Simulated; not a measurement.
The cost of calculations on Si2F2

Si2F2 has 4 atoms, and is taken here as neutral and with spin multiplicity 5, which need not be its ground state. A run at the CCSD(T)/def2-TZVPP level (146 basis functions) needed 53 s, on 4 threads of an Arm Neoverse V1, building on an earlier run. Every run below took under a minute.

Neighbour distances: Si–Si 2.25 Å, Si–F 1.62 Å. Single points, computed with an electronic-structure code. Settings: unrestricted; no search from other starts. Hardware for each run: 4 threads of an Arm Neoverse V1.

Method        Basis                       Energy (hartree)  Correlation energy (hartree)  Wall time  Notes
LDA           def2-TZVP (136 functions)   −775.12689        –                             0.70 s     started from an earlier run
PBE-D4        def2-TZVP (136 functions)   −778.22894        –                             1.3 s      started from an earlier run
r²SCAN-D4     def2-TZVP (136 functions)   −778.57958        –                             3.2 s      started from an earlier run
HF            STO-3G (28 functions)       −767.11634        –                             0.15 s
CAM-B3LYP-D4  def2-TZVP (136 functions)   −778.66363        –                             3.2 s      started from an earlier run
PBE0-D4       def2-TZVP (136 functions)   −778.27451        –                             1.9 s      started from an earlier run
r²SCAN0-D4    def2-TZVP (136 functions)   −778.54186        –                             3.4 s      started from an earlier run
PBE-QIDH      def2-TZVP (136 functions)   −778.06816        –                             2.5 s      12 frozen orbitals; started from an earlier run
MP2           def2-TZVP (136 functions)   −777.46087        −0.63909                      1.6 s      12 frozen orbitals; started from an earlier run
RPA@PBE       def2-TZVP (136 functions)   −777.79130        −1.03505                      2.3 s      12 frozen orbitals; started from an earlier run
CCSD(T)       def2-TZVPP (146 functions)  −777.50473        −0.68263                      53 s       12 frozen orbitals; started from an earlier run

No ratio to PBE-D4/def2-TZVP is drawn for the higher levels, because of different settings or a start from an earlier run.

The CCSD(T)/def2-TZVPP run was launched with:
    dft run in.yaml --threads 4 --pin off --events-out ev --progress --plain --max-ram 3916MiB

Each time is the wall time of a single run on a host shared with other jobs, which makes it rough. The times of the program are those of a development build of December 2026. The results hold for the settings shown, and need not be converged.
